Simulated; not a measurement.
# How long does PBE0 take for AgNH3Cl?

AgNH3Cl has 6 atoms, and is taken here as neutral and with spin multiplicity 3, which need not be its ground state. A run at the PBE0-D4/def2-TZVP level (126 basis functions) took 38 s, on 4 threads of an Arm Neoverse V1. Every run below took under a minute.

Neighbour distances: Ag–Cl 2.27 Å, Ag–N 2.16 Å, N–H 1.02 Å. Single points, computed with an electronic-structure code. Settings: def2-TZVP (126 functions); unrestricted; no search from other starts; core potential. Each run used 4 threads of an Arm Neoverse V1.

| Method | Energy (hartree) | Wall time | Notes |
| --- | --- | --- | --- |
| PBE-D4 | −663.46250 | 14 s | started from an earlier run |
| r²SCAN-D4 | −663.68666 | 26 s | started from an earlier run |
| PBE0-D4 | −663.47168 | 38 s |  |

No ratio to PBE-D4 is drawn for r²SCAN-D4 or PBE0-D4, because of different settings or a start from an earlier run.

The PBE0-D4 run was launched with `dft run in.yaml --threads 4 --pin off --events-out ev --progress --plain --max-ram 3916MiB`.

Each time is the wall time of a single run on a shared host, where other jobs can slow it. The times of the program are those of a development build of December 2026. Results belong to these settings; their convergence is not shown here.
